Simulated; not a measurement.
The cost of calculations on CH5SSi

CH5SSi has 8 atoms, and is taken here with a charge of +1 and with spin multiplicity 1. A run at the CCSD(T)/def2-TZVPP level (185 basis functions) finished in 30 s, on 2 threads of an Arm Neoverse V1. Every run below took under a minute.

Neighbour distances include: Si–S 2.23 Å, C–S 1.62 Å, Si–C 1.83 Å, Si–H 1.47 Å. No bond of normal length joins CH3SSi and H2, which come within 2.49 Å. Single points, computed with an electronic-structure code. Settings: def2-TZVPP (185 functions). Hardware for each run: 2 threads of an Arm Neoverse V1.

Method     Energy (hartree)  Correlation energy (hartree)  HOMO–LUMO gap (eV)  Wall time  Notes
PBE-D4     −728.10397        –                             –                   1.9 s
r²SCAN-D4  −728.39700        –                             –                   3.8 s
B3LYP-D4   −728.52792        –                             –                   2.3 s
PBE0-D4    −728.16571        –                             4.98                2.4 s
ωB97M-V    −728.40443        –                             –                   8.0 s
CCSD(T)    −727.46921        −0.52917                      –                   30 s       11 frozen orbitals

With matching settings and hardware, r²SCAN-D4 took about 2.0 times as long as PBE-D4, ωB97M-V about 4.2 times and CCSD(T) about 16 times.

The CCSD(T) run was launched with:
    dft run in.yaml --threads 2 --pin off --events-out ev --progress --plain --max-ram 4352MiB

Each time is the wall time of a single run on a host shared with other jobs, which makes it rough. The program was a development build of December 2026, and later builds may differ in speed. Unless noted, its times include a search for a lower state from other starts. The results hold for the settings shown, and need not be converged.
